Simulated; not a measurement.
The cost of calculations on BSiHSeF

BSiHSeF (SMILES F[SiH]B=[Se]) has 5 atoms, and is taken here as neutral and with spin multiplicity 2. A run at the r²SCAN-D4/def2-SVP level (83 basis functions) finished in 2.4 s, on 1 thread of an Intel Xeon 6975P-C (Granite Rapids). Every run below took under ten seconds.

Neighbour distances: B–Se 1.74 Å, Si–F 1.62 Å, B–Si 1.85 Å, Si–H 1.45 Å. Single points, run with an electronic-structure code. Settings: unrestricted. Hardware for each run: 1 thread of an Intel Xeon 6975P-C (Granite Rapids).

Method     Basis                    Energy (hartree)  Wall time  Notes
r²SCAN-D4  def2-SVP (83 functions)  −2815.77915       2.4 s      no search from other starts
HF         STO-3G (38 functions)    −2782.10761       0.62 s

No ratio is drawn from the two times, since the runs differ in settings.

The r²SCAN-D4/def2-SVP run was launched with:
    dft run input.yaml --threads 1 --pin off --max-ram 2610MiB --events-out events.jsonl --progress --plain --runs-dir runs

Each time is the wall time of a single run on a shared host, where other jobs can slow it. The program was a development build of December 2026, and later builds may differ in speed. Unless noted, its times include a search for a lower state from other starts. Results belong to these settings; their convergence is not shown here.
